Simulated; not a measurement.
The cost of calculations on SnSiH3F3

SnSiH3F3 has 8 atoms, and is taken here with a charge of +1 and with spin multiplicity 2. A run at the CCSD(T)/def2-SVP level (101 basis functions) needed 5.3 min, on 1 thread of an Arm Neoverse V2. Every run below took under ten minutes.

Neighbour distances: Sn–Si 2.56 Å, Sn–F 1.90 Å, Si–H 1.48 Å. Single points, computed with an electronic-structure code. Settings: def2-SVP (101 functions); unrestricted; core potential. Each one ran with 1 thread of an Arm Neoverse V2.

Method   Energy (hartree)  Correlation energy (hartree)  Wall time  Notes
PBE      −804.02529        –                             21 s
revPBE   −804.34794        –                             22 s
r²SCAN   −804.38302        –                             54 s
HF       −801.65612        –                             13 s
B3LYP    −804.53749        –                             25 s
PBE0     −804.03921        –                             24 s
MP2      −802.42504        −0.76892                      15 s       12 frozen orbitals
CCSD(T)  −802.47056        −0.81444                      5.3 min    12 frozen orbitals

No ratio to PBE is drawn for the higher levels, because of different settings or searches for a lower state. MP2 gives 94 % of the correlation energy of CCSD(T).

The CCSD(T) run was launched with:
    dft run job.yaml --threads 1 --pin off --max-ram 2610MiB --events-out events.jsonl --progress --plain --runs-dir runs

Each time is the wall time of a single run on a shared host, where other jobs can slow it. The times of the program are those of a development build of December 2026. Unless noted, its times include a search for a lower state from other starts. The results hold for the settings shown, and need not be converged.
